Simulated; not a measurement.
# Timings for BGeH2OF: r²SCAN, CCSD(T) and more

BGeH2OF (SMILES B[O][Ge][F]) has 6 atoms, and is taken here as neutral and with spin multiplicity 1. A run at the CCSD(T)/def2-TZVP level (153 basis functions) took 32 s, on 1 thread of an Intel Xeon 6975P-C (Granite Rapids). Every run below took under a minute.

Neighbour distances: Ge–F 1.75 Å, Ge–O 1.78 Å, B–O 1.34 Å, B–H 1.21 Å. Single points, run with an electronic-structure code. Each run used 1 thread of an Intel Xeon 6975P-C (Granite Rapids).

| Method | Basis | Energy (hartree) | Correlation energy (hartree) | HOMO–LUMO gap (eV) | Dipole (D) | Wall time | Notes |
| --- | --- | --- | --- | --- | --- | --- | --- |
| PBE0 | def2-TZVPD (189 functions) | −2277.82468 | – | 5.84 | 2.16 | 5.7 s | also forces |
| CCSD(T) | def2-TZVP (153 functions) | −2276.55046 | −0.84654 | – | – | 32 s | 12 frozen orbitals |

No cost ratio is given, since the runs differ in settings.

Another geometry was used too. Neighbour distances: Ge–F 1.83 Å, Ge–O 1.73 Å, B–O 1.33 Å, B–H 1.18 Å. Single point, computed with an electronic-structure code. Settings: def2-SVP (84 functions); no search from other starts. r²SCAN-D4 took 1.1 s on 1 thread of an Intel Xeon 6975P-C (Granite Rapids). Result: energy −2277.68224 hartree, HOMO–LUMO gap 4.37 eV.

The CCSD(T)/def2-TZVP run was launched with `dft run input.yaml --threads 1 --pin off --max-ram 2610MiB --events-out events.jsonl --progress --plain --runs-dir runs`.

Each time is the wall time of a single run on a shared host, where other jobs can slow it. The times of the program are those of a development build of December 2026. Unless noted, its times include a search for a lower state from other starts. Results belong to these settings; their convergence is not shown here.
